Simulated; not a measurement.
# GeSi2H5Cl at 2 levels of theory: results, times and hardware

GeSi2H5Cl (SMILES [SiH2]=[Ge]([SiH3])[Cl]) has 9 atoms, and is taken here as neutral and with spin multiplicity 1. A run at the r²SCAN-D4/def2-SVP level (111 basis functions) needed 2.7 s, on 2 threads of an Arm Neoverse V2.

Neighbour distances: Ge–Cl 2.28 Å, Ge–Si 2.39 to 2.45 Å, Si–H 1.47 to 1.48 Å. Single points, run with an electronic-structure code. Each one ran with 2 threads of an Arm Neoverse V2.
- r²SCAN-D4 (def2-SVP, 111 functions; no search from other starts): 2.7 s; energy −3118.49243 hartree, HOMO–LUMO gap 1.48 eV
- HF (STO-3G, 50 functions): 0.30 s; energy −3080.42421 hartree

No ratio is drawn from the two times, since the runs differ in settings.

The r²SCAN-D4/def2-SVP run was launched with `dft run input.yaml --threads 2 --pin off --max-ram 4350MiB --events-out events.jsonl --progress --plain --runs-dir runs`.

Each time is the wall time of a single run on a shared host, where other jobs can slow it. The program was a development build of December 2026, and later builds may differ in speed. Unless noted, its times include a search for a lower state from other starts. The results hold for the settings shown, and need not be converged.
